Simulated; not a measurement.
# C4H12Pb at 4 levels of theory: results, times and hardware

C4H12Pb has 17 atoms, and is taken here with a charge of +1 and with spin multiplicity 2. A run at the CCSD(T)/def2-SVP level (142 basis functions) needed 1.8 min, on 4 threads of an Intel Xeon at 2.7 GHz, building on an earlier run. Every run below took under five minutes.

Neighbour distances: Pb–C 2.27 Å, C–H 1.10 Å. Single points, computed with an electronic-structure code. Settings: unrestricted; no search from other starts; core potential. Each run used 4 threads of an Intel Xeon at 2.7 GHz.
- PBE-D4 (def2-TZVP, 246 functions; started from an earlier run): 6.0 s; energy −352.01387 hartree
- CAM-B3LYP-D4 (def2-TZVP, 246 functions; started from an earlier run): 42 s; energy −352.06886 hartree
- PBE0-D4 (def2-TZVP, 246 functions): 45 s; energy −352.00342 hartree
- CCSD(T) (def2-SVP, 142 functions; 8 frozen orbitals; started from an earlier run): 1.8 min; energy −350.58170 hartree, correlation energy −0.78742 hartree

No ratio to PBE-D4/def2-TZVP is drawn for CAM-B3LYP-D4/def2-TZVP, PBE0-D4/def2-TZVP or CCSD(T)/def2-SVP, because of different settings or a start from an earlier run.

The CCSD(T)/def2-SVP run was launched with `dft run in.yaml --threads 4 --pin off --events-out ev --progress --plain --max-ram 4787MiB`.

Times are wall-clock times, each measured once on a host shared with other jobs, which makes it rough. The times of the program are those of a development build of December 2026. The results hold for the settings shown, and need not be converged.
